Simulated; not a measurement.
# Ca2V2PbO8 at 2 levels of theory: results, times and hardware

The system is a crystal of composition Ca2V2PbO8. A run at the r²SCAN level (13 atoms, 4×4×4 k mesh) took 16 s, on 1 thread of an AMD EPYC 9R45 (Zen 5). Every run below took under a minute.

Cell: 13 atoms, space group R3m, edges of 7.258 Å, angles of 46.5°, 14.13 Å³ per atom. Single points with forces, stress, populations and field gradients, run with an electronic-structure code. Settings: a 4×4×4 k mesh; no spin polarisation. Hardware for each run: 1 thread of an AMD EPYC 9R45 (Zen 5).

| Method | Basis | Gap (eV) | Pressure (GPa) | Largest force (eV/Å) | Wall time |
| --- | --- | --- | --- | --- | --- |
| PBE | PAW, 420 eV | 3.05 | −3.3 | 1.023 | 5.8 s |
| r²SCAN | PAW, 500 eV | 3.36 | −7.2 | 1.350 | 16 s |

No cost ratio is given, since the runs differ in settings. The forces show that the atoms are well away from equilibrium.

The r²SCAN run was launched with `dft run input.yaml --threads 1 --pin off --max-ram 3072MiB --backend cpu --events-out ev --progress --plain --runs-dir out`.

Each time is the wall time of a single run on a host shared with other jobs, which makes it rough. The times of the program are those of a development build of December 2026. Gaps are read on the k mesh, which can miss the band edges. Results belong to these settings; their convergence is not shown here.
